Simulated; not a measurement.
# What HF and r²SCAN cost for SiNH3OF2

SiNH3OF2 (SMILES F.[H]N=[Si](O)F) has 8 atoms, and is taken here as neutral and with spin multiplicity 1. A run at the r²SCAN-D4/def2-SVP level (89 basis functions) needed 0.84 s, on 1 thread of an AMD EPYC 9R45 (Zen 5). Every run below took under ten seconds.

Neighbour distances include: Si–F 1.59 Å, Si–O 1.60 Å, Si–N 1.61 Å, F–H 0.96 Å. No bond of normal length joins HF and SiNH2OF, which come within 1.62 Å. Single points, computed with an electronic-structure code. Each one ran with 1 thread of an AMD EPYC 9R45 (Zen 5).
- r²SCAN-D4 (def2-SVP, 89 functions; no search from other starts): 0.84 s; energy −620.50433 hartree, HOMO–LUMO gap 4.92 eV
- HF (STO-3G, 32 functions): 0.10 s; energy −610.90580 hartree

No ratio is drawn from the two times, since the runs differ in settings.

The r²SCAN-D4/def2-SVP run was launched with `dft run input.yaml --threads 1 --pin off --max-ram 2610MiB --events-out events.jsonl --progress --plain --runs-dir runs`.

Times are wall-clock times, each measured once on a host shared with other jobs, which makes it rough. The times of the program are those of a development build of December 2026. Unless noted, its times include a search for a lower state from other starts. Results belong to these settings; their convergence is not shown here.
